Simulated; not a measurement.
# Timings for SnSi2H3F: HF and r²SCAN

SnSi2H3F (SMILES F[SiH2][Sn]#[SiH]) has 7 atoms, and is taken here as neutral and with spin multiplicity 1. A run at the r²SCAN-D4/def2-SVP level (91 basis functions) needed 1.5 s, on 1 thread of an Intel Xeon 6975P-C (Granite Rapids).

Neighbour distances: Sn–Si 2.36 to 2.60 Å, Si–F 1.63 Å, Si–H 1.46 to 1.47 Å. Single points, computed with an electronic-structure code. Each run used 1 thread of an Intel Xeon 6975P-C (Granite Rapids).

| Method | Basis | Energy (hartree) | HOMO–LUMO gap (eV) | Wall time | Notes |
| --- | --- | --- | --- | --- | --- |
| r²SCAN-D4 | def2-SVP (91 functions) | −894.62511 | 1.26 | 1.5 s | no search from other starts; core potential |
| HF | STO-3G (53 functions) | −6634.15739 | – | 0.67 s |  |

No cost ratio is given, since the runs differ in settings.

The r²SCAN-D4/def2-SVP run was launched with `dft run input.yaml --threads 1 --pin off --max-ram 2610MiB --events-out events.jsonl --progress --plain --runs-dir runs`.

Each time is the wall time of a single run on a shared host, where other jobs can slow it. The times of the program are those of a development build of December 2026. Unless noted, its times include a search for a lower state from other starts. The results hold for the settings shown, and need not be converged.
